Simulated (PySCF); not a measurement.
# How long does PBE0 take for C7H12?

C7H12 (SMILES C#CC(C)C(C)C) has 19 atoms, and is taken here as neutral and with spin multiplicity 1. An NMR calculation at the PBE0/def2-SVP level (158 basis functions) finished in 21 s in PySCF, on 1 thread of an Arm Neoverse V2. Every run below took under a minute.

Neighbour distances: C–C 1.20 to 1.54 Å, C–H 1.05 to 1.10 Å. NMR calculations, run with PySCF 2.14.0 (with in-house routines). Settings: density fitting. Each one ran with 1 thread of an Arm Neoverse V2.
- PBE (cc-pVDZ, 158 functions): 17 s; mean C shielding 153.2 ppm, mean H shielding 30.31 ppm, HOMO–LUMO gap 6.66 eV
- PBE0 (def2-SVP, 158 functions; also fields on a grid): 21 s; mean C shielding 155.9 ppm, mean H shielding 30.57 ppm, HOMO–LUMO gap 8.91 eV

No cost ratio is given, since the runs differ in settings.

Each time is the wall time of a single run on a host shared with other jobs, which makes it rough. Results belong to these settings; their convergence is not shown here.
